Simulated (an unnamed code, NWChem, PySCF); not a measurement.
C3H5ClOSi at 16 levels of theory: results, times and hardware

C3H5ClOSi (SMILES C#C[SiH](Cl)OC) has 11 atoms, and is taken here as neutral and with spin multiplicity 1. A run at the CCSD(T)/def2-TZVPP level (278 basis functions) needed 9.0 s in the unnamed code, on one NVIDIA H100 GPU and 2 threads of an AMD EPYC 7R13 (Zen 3).

Neighbour distances include: Si–Cl 2.05 Å, Si–O 1.62 Å, Si–C 1.82 Å, C–O 1.41 Å. Single points, run with the unnamed code.

Method      Basis                        Energy (hartree)  Correlation energy (hartree)  HOMO–LUMO gap (eV)  Dipole (D)  Wall time  Hardware                                            Notes
LDA         def2-TZVPP (278 functions)   −938.09465        –                             5.51                –           14 s       1 × NVIDIA H100 + 2 threads, AMD EPYC 7R13 (Zen 3)
BLYP-D4     def2-TZVPP (278 functions)   −942.33065        –                             5.66                –           8.5 s      1 × NVIDIA H100 + 2 threads, AMD EPYC 7R13 (Zen 3)
B97M-V      def2-TZVPP (278 functions)   −942.16611        –                             6.25                –           21 s       1 × NVIDIA H100 + 2 threads, AMD EPYC 7R13 (Zen 3)
r²SCAN-D4   def2-TZVPP (278 functions)   −942.21454        –                             6.16                2.01        17 s       1 × NVIDIA H100 + 2 threads, AMD EPYC 7R13 (Zen 3)  also forces
HSE06-D4    def2-TZVPP (278 functions)   −941.85810        –                             7.18                –           16 s       1 × NVIDIA H100 + 2 threads, AMD EPYC 7R13 (Zen 3)
PBE0-D4     def2-TZVPP (278 functions)   −941.88301        –                             7.96                –           14 s       1 × NVIDIA H100 + 2 threads, AMD EPYC 7R13 (Zen 3)
r²SCAN0-D4  def2-TZVPP (278 functions)   −942.18295        –                             8.29                –           19 s       1 × NVIDIA H100 + 2 threads, AMD EPYC 7R13 (Zen 3)
B2PLYP      def2-TZVPP (278 functions)   −941.97946        –                             –                   –           10 s       1 × NVIDIA H100 + 2 threads, AMD EPYC 7R13 (Zen 3)  14 frozen orbitals
MP2         cc-pV(Q+d)Z (498 functions)  −941.07701        −1.09005                      –                   –           21 s       1 × NVIDIA H100 + 2 threads, AMD EPYC 7R13 (Zen 3)  14 frozen orbitals
RPA@PBE     def2-TZVPP (278 functions)   −941.53120        −1.64015                      –                   –           40 s       1 × NVIDIA H100 + 2 threads, AMD EPYC 7R13 (Zen 3)  14 frozen orbitals
CCSD(T)     def2-SVP (117 functions)     −940.33554        −0.87101                      –                   –           31 s       2 threads, AMD EPYC 7R13 (Zen 3)                    14 frozen orbitals
CCSD(T)     def2-TZVPP (278 functions)   −941.06064        −1.10138                      –                   –           9.0 s      1 × NVIDIA H100 + 2 threads, AMD EPYC 7R13 (Zen 3)  14 frozen orbitals

No ratio to LDA/def2-TZVPP is drawn for the higher levels, because of different hardware or settings or a GPU on a shared host. A busy host probably lengthened several of these runs.

Neighbour distances include: Si–Cl 2.05 Å, Si–O 1.62 Å, Si–C 1.82 Å, C–O 1.41 Å. Single points, run with PySCF 2.14.0. Settings: cc-pVDZ (117 functions). Each one ran with 1 thread of an AMD EPYC 9R45 (Zen 5).

Method   Energy (hartree)  Correlation energy (hartree)  HOMO–LUMO gap (eV)  Dipole (D)  Notes
PBE      −941.68312        –                             5.72                1.98
r²SCAN   −942.10179        –                             6.26                2.11
PBE0     −941.76823        –                             8.11                2.10
CCSD(T)  −940.73007        −0.87600                      –                   –           14 frozen orbitals

The geometry is the same as just above. Single points with forces, computed with NWChem 7.3.0.

Method  Basis                     Energy (hartree)  HOMO–LUMO gap (eV)  Dipole (D)  Hardware
TPSS    pcseg-1 (117 functions)   −942.27288        5.99                2.30        1 thread, AMD EPYC 9R45 (Zen 5)
HF      def2-SVP (117 functions)  −939.46454        14.86               2.36        1 thread, AMD EPYC 7R13 (Zen 3)
PBE0    def2-SVP (117 functions)  −941.38408        8.13                2.11        1 thread, AMD EPYC 7R13 (Zen 3)

No ratio to TPSS/pcseg-1 is drawn for PBE0/def2-SVP, since the runs differ in hardware and settings.

The CCSD(T)/def2-TZVPP run was launched with:
    dft run in.yaml --threads 2 --pin off --events-out ev --progress --plain --max-ram 32768MiB --backend cuda --devices 0, --max-vram 18GiB

Times are wall-clock times, each measured once on a host shared with other jobs, which makes it rough. Other jobs may have used the GPU too. The unnamed code was a development build of December 2026, and later builds may differ in speed. Unless noted, its times include a search for a lower state from other starts. Results belong to these settings; their convergence is not shown here.
